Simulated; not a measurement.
# SiSbH3 at 3 levels of theory: results, times and hardware

SiSbH3 (SMILES [SiH2]=[SbH]) has 5 atoms, and is taken here as neutral and with spin multiplicity 1. A run at the CCSD(T)/def2-TZVPP level (134 basis functions) needed 58 s, on 1 thread of an AMD EPYC (Zen 3).

Neighbour distances: Si–Sb 2.38 Å, Sb–H 1.72 Å, Si–H 1.49 Å. Single points, run with an electronic-structure code. Settings: core potential. Each run used 1 thread of an AMD EPYC (Zen 3).

| Method | Basis | Energy (hartree) | Correlation energy (hartree) | HOMO–LUMO gap (eV) | Dipole (D) | Wall time | Notes |
| --- | --- | --- | --- | --- | --- | --- | --- |
| PBE0 | def2-TZVPD (126 functions) | −531.40476 | – | 3.84 | 0.62 | 8.1 s | also forces |
| CCSD(T) | def2-TZVPP (134 functions) | −530.41641 | −0.50602 | – | – | 58 s | 9 frozen orbitals |

No cost ratio is given, since the runs differ in settings.

Another geometry was used too. Neighbour distances: Si–Sb 2.39 Å, Sb–H 1.70 Å, Si–H 1.46 Å. Single point, run with an electronic-structure code. Settings: def2-SVP (59 functions); no search from other starts; core potential. r²SCAN-D4 took 2.9 s on 1 thread of an AMD EPYC (Zen 3). Result: energy −531.47859 hartree, HOMO–LUMO gap 2.66 eV.

The CCSD(T)/def2-TZVPP run was launched with `dft run input.yaml --threads 1 --pin off --max-ram 2610MiB --events-out events.jsonl --progress --plain --runs-dir runs`.

Each time is the wall time of a single run on a shared host, where other jobs can slow it. The program was a development build of December 2026, and later builds may differ in speed. Unless noted, its times include a search for a lower state from other starts. The results hold for the settings shown, and need not be converged.
